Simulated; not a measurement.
# What r²SCAN and CCSD(T) cost for C7H4OS

C7H4OS (SMILES C#Cc1cc(C=O)cs1) has 13 atoms, and is taken here as neutral and with spin multiplicity 1. A run at the CCSD(T)/def2-SVP level (150 basis functions) took 90 s, on 2 threads of an Arm Neoverse V1.

Neighbour distances: C–S 1.71 to 1.76 Å, C–O 1.21 Å, C–C 1.21 to 1.48 Å, C–H 1.07 to 1.12 Å. Single points, computed with an electronic-structure code. Each one ran with 2 threads of an Arm Neoverse V1.

| Method | Basis | Energy (hartree) | Correlation energy (hartree) | Wall time | Notes |
| --- | --- | --- | --- | --- | --- |
| MP2 | def2-TZVPP (346 functions) | −741.32751 | −1.47806 | 26 s | 13 frozen orbitals |
| CCSD(T) | def2-SVP (150 functions) | −740.61966 | −1.29846 | 90 s | 13 frozen orbitals |

No cost ratio is given, since the runs differ in settings.

Another geometry was used too. Neighbour distances: C–S 1.70 to 1.75 Å, C–O 1.20 Å, C–C 1.20 to 1.46 Å, C–H 1.05 to 1.11 Å. Single point, run with an electronic-structure code. Settings: def2-SVP (150 functions); no search from other starts. r²SCAN-D4 took 4.5 s on 2 threads of an Arm Neoverse V1. Result: energy −741.88329 hartree, HOMO–LUMO gap 3.62 eV.

The CCSD(T)/def2-SVP run was launched with `dft run input.yaml --threads 2 --pin off --max-ram 5220MiB --events-out events.jsonl --progress --plain --runs-dir runs`.

Times are wall-clock times, each measured once on a host shared with other jobs, which makes it rough. The times of the program are those of a development build of December 2026. Unless noted, its times include a search for a lower state from other starts. The results hold for the settings shown, and need not be converged.
